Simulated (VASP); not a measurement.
# Sn5Ge2Se: results and run times by method

The system is a crystal of composition Sn5Ge2Se. A run at the r²SCAN level (8 atoms, 6×6×6 k mesh) took 25 min in VASP, with 1 MPI rank on an Intel Xeon.

Cell: 8 atoms, space group I4mm, edges of 6.572 Å, angles of 116°, 116° and 97°, 26.38 Å³ per atom. Single points with forces and stress, run with VASP 6.6.1. Settings: a 6×6×6 k mesh; no spin polarisation.

| Method | Basis | Gap (eV) | Pressure (GPa) | Largest force (eV/Å) | Wall time | Hardware |
| --- | --- | --- | --- | --- | --- | --- |
| PBE | PAW (Ge_d, Se, Sn_d), 500 eV | none | 0.0 | 0.005 | 4.8 min | 1 MPI rank, AMD EPYC (Zen 5) |
| r²SCAN | PAW (Ge_d, Se, Sn_d), 550 eV | none | −1.2 | 0.372 | 25 min | 1 MPI rank, Intel Xeon |

No cost ratio is given, since the runs differ in hardware and settings. The time of r²SCAN includes a first step with PBE, which took 7.5 min.

Each step of the r²SCAN run was launched with `mpirun -np 1 vasp_std > vasp.out`.

Each time is the wall time of a single run on a host shared with other jobs, which makes it rough. Results belong to these settings; their convergence is not shown here.
